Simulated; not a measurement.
How long does r²SCAN take for ThOs2?

The system is a crystal of composition ThOs2. A run at the r²SCAN level (6 atoms, 8×8×8 k mesh) finished in 10 s, on 4 threads of an Arm Neoverse V1.

Cell: 6 atoms, space group Fd-3m, edges of 5.461 Å, angles of 60°, 19.19 Å³ per atom. Single points with forces, stress and populations, computed with an electronic-structure code. Settings: an 8×8×8 k mesh; no spin polarisation. Hardware for each run: 4 threads of an Arm Neoverse V1.

Method  Basis        Gap (eV)  Pressure (GPa)  Wall time  Notes
LDA     PAW, 420 eV  none      −10.7           3.9 s
PBEsol  PAW, 420 eV  none      −7.2            4.1 s
r²SCAN  PAW, 500 eV  none      −2.5            10 s       also fields on a grid

No ratio to LDA is drawn for r²SCAN, since the runs differ in settings.

The r²SCAN run was launched with:
    dft run input.yaml --threads 4 --pin off --max-ram 8192MiB --backend cpu --events-out ev --progress --plain --runs-dir out

Times are wall-clock times, each measured once on a host shared with other jobs, which makes it rough. The program was a development build of December 2026, and later builds may differ in speed. The results hold for the settings shown, and need not be converged.
